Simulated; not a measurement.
# RbAuBr3: results and run times by method

The system is a crystal of composition RbAuBr3. A relaxation of cell and atoms at the r²SCAN+rVV10 level (10 atoms, 4×4×4 k mesh) took 2.4 min, on 4 threads of an Intel Xeon at 2.7 GHz. Every run below took under ten minutes.

Starting cell: 10 atoms, space group C2/m, edges of 7.336, 7.336 and 7.967 Å, angles of 115.2°, 115.2° and 60°, 32.35 Å³ per atom. Relaxation of cell and atoms, run with an electronic-structure code. Settings: plane waves to 500 eV with PAW; a 4×4×4 k mesh; no spin polarisation. r²SCAN+rVV10 took 2.4 min on 4 threads of an Intel Xeon at 2.7 GHz. Result: relaxed volume 32.47 Å³/atom, gap 0.48 eV.

Starting cell: 10 atoms, space group C2/m, edges of 7.349, 7.349 and 8.286 Å, angles of 114.5°, 114.5° and 60.5°, 34.16 Å³ per atom. Relaxation of cell and atoms, run with an electronic-structure code. Settings: plane waves to 420 eV with PAW; a 6×6×4 k mesh; no spin polarisation. PBE took 5.8 min on 1 thread of an Arm Neoverse V1. Result: relaxed volume 36.70 Å³/atom, gap 0.80 eV.

The r²SCAN+rVV10 run was launched with `dft run input.yaml --threads 4 --pin off --max-ram 4608MiB --backend cpu --events-out ev --progress --plain --runs-dir out`.

Times are wall-clock times, each measured once on a shared host, where other jobs can slow it. The program was a development build of December 2026, and later builds may differ in speed. Gaps are read on the k mesh, which can miss the band edges. The results hold for the settings shown, and need not be converged.
